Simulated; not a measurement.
# OF2: results and run times by method

The system is a crystal of composition OF2. A run at the HSE06 level (12 atoms, 2×6×4 k mesh) needed 60 s, on one NVIDIA H100 GPU and 2 threads of an AMD EPYC 7R13 (Zen 3).

Cell: 12 atoms, space group Pnma, edges of 9.571, 3.087 and 5.318 Å, angles of 90°, 13.09 Å³ per atom. Single points with forces, stress and bands on a path, computed with an electronic-structure code. Settings: no spin polarisation. Each run used one NVIDIA H100 GPU and 2 threads of an AMD EPYC 7R13 (Zen 3).

| Method | Basis | k mesh | Gap (eV) | Pressure (GPa) | Largest force (eV/Å) | Wall time | Notes |
| --- | --- | --- | --- | --- | --- | --- | --- |
| PBE | PAW, 420 eV | 4×8×6 | 2.63 | 4.8 | 0.554 | 11 s |  |
| r²SCAN | PAW, 500 eV | 4×8×6 | 3.40 | 0.7 | 0.043 | 9.1 s | also fields on a grid |
| HSE06 | PAW, 420 eV | 2×6×4 | 5.54 | −1.0 | 1.050 | 60 s | also fields on a grid |
| PBE0 | PAW, 420 eV | 2×6×4 | 6.35 | −1.0 | 1.043 | 56 s |  |

No ratio to PBE is drawn for r²SCAN, HSE06 or PBE0, since the runs differ in settings.

Starting cell: 12 atoms, space group Pnma, edges of 10.155, 3.438 and 5.869 Å, angles of 90°, 17.08 Å³ per atom. Relaxation of cell and atoms, run with an electronic-structure code. Settings: plane waves to 500 eV with PAW; a 2×6×4 k mesh; no spin polarisation. r²SCAN+rVV10 took 34 s on one NVIDIA H100 GPU and 2 threads of an AMD EPYC 7R13 (Zen 3). Result: relaxed volume 13.09 Å³/atom, gap 3.38 eV.

Times are wall-clock times, each measured once on a shared host, where other jobs can slow it. Other jobs may have used the GPU too. The times of the program are those of a development build of December 2026. Gaps are read on the k mesh, which can miss the band edges. Results belong to these settings; their convergence is not shown here.
